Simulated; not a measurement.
# Timings for C2H9BO: r²SCAN and PBE0

C2H9BO (SMILES C[BH-](C)[OH2+]) has 13 atoms, and is taken here as neutral and with spin multiplicity 3, which need not be its ground state. A run at the PBE0/def2-TZVPD level (232 basis functions) finished in 15 s, on 2 threads of an Intel Xeon 6975P-C (Granite Rapids).

Neighbour distances include: B–O 1.74 Å, B–C 1.60 to 1.61 Å, O–H 0.97 Å, C–H 1.10 to 1.11 Å. Single point, run with an electronic-structure code. Settings: def2-TZVPD (232 functions); unrestricted. PBE0 took 15 s on 2 threads of an Intel Xeon 6975P-C (Granite Rapids). Result: energy −181.32871 hartree.

Another geometry was used too. Neighbour distances include: B–O 1.73 Å, B–C 1.61 to 1.62 Å, O–H 0.96 Å, C–H 1.09 Å. Single point, computed with an electronic-structure code. Settings: def2-SVP (101 functions); unrestricted; no search from other starts. r²SCAN-D4 took 1.5 s on 2 threads of an Intel Xeon 6975P-C (Granite Rapids). Result: energy −181.20496 hartree.

The PBE0/def2-TZVPD run was launched with `dft run input.yaml --threads 2 --pin off --max-ram 5220MiB --events-out events.jsonl --progress --plain --runs-dir runs`.

Times are wall-clock times, each measured once on a shared host, where other jobs can slow it. The program was a development build of December 2026, and later builds may differ in speed. Unless noted, its times include a search for a lower state from other starts. The results hold for the settings shown, and need not be converged.
